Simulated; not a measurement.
# The cost of calculations on Na3BrCl2

The system is a crystal of composition Na3BrCl2. A run at the HSE06 level (6 atoms, 6×6×6 k mesh) finished in 7.4 min, on 4 threads of an Arm Neoverse N1. Every run below took under ten minutes.

Cell: 6 atoms, space group I4/mmm, edges of 9.046 Å, angles of 154.1°, 154.1° and 37°, 23.54 Å³ per atom. Single points with forces and stress, computed with an electronic-structure code. Settings: no spin polarisation.

| Method | Basis | k mesh | Gap (eV) | Pressure (GPa) | Wall time | Hardware | Notes |
| --- | --- | --- | --- | --- | --- | --- | --- |
| PBE | PAW, 420 eV | 6×6×6 | 4.70 | 1.1 | 4.6 s | 4 threads, Intel Xeon at 2.5 GHz (Skylake/Cascade Lake) |  |
| r²SCAN | PAW, 500 eV | 8×8×8 | 5.48 | 0.0 | 19 s | 4 threads, Arm Neoverse N1 | also bands on a path and fields on a grid |
| HSE06 | PAW, 420 eV | 6×6×6 | 5.97 | 0.6 | 7.4 min | 4 threads, Arm Neoverse N1 | also bands on a path |
| PBE0 | PAW, 420 eV | 6×6×6 | 6.68 | 0.5 | 8.4 min | 4 threads, Arm Neoverse N1 | also bands on a path and fields on a grid |

No ratio to PBE is drawn for r²SCAN, HSE06 or PBE0, since the runs differ in hardware and settings. The gap is 1.27 eV wider with HSE06 than with PBE.

Starting cell: 6 atoms, space group I4/mmm, edges of 9.183 Å, angles of 154.1°, 154.1° and 37°, 24.63 Å³ per atom. Relaxations of cell and atoms, run with an electronic-structure code. Settings: an 8×8×8 k mesh; no spin polarisation. Each one ran with 4 threads of an Arm Neoverse N1.

| Method | Basis | Relaxed volume (Å³/atom) | Gap (eV) | Wall time |
| --- | --- | --- | --- | --- |
| PBEsol | PAW, 420 eV | 23.35 | 4.56 | 21 s |
| r²SCAN | PAW, 500 eV | 23.54 | 5.48 | 56 s |

No ratio is drawn from the two times, since the runs differ in settings.

The HSE06 run was launched with `dft run input.yaml --threads 4 --pin off --max-ram 5529MiB --backend cpu --events-out ev --progress --plain --runs-dir out`.

Each time is the wall time of a single run on a shared host, where other jobs can slow it. The times of the program are those of a development build of December 2026. Gaps are read on the k mesh, which can miss the band edges. Results belong to these settings; their convergence is not shown here.
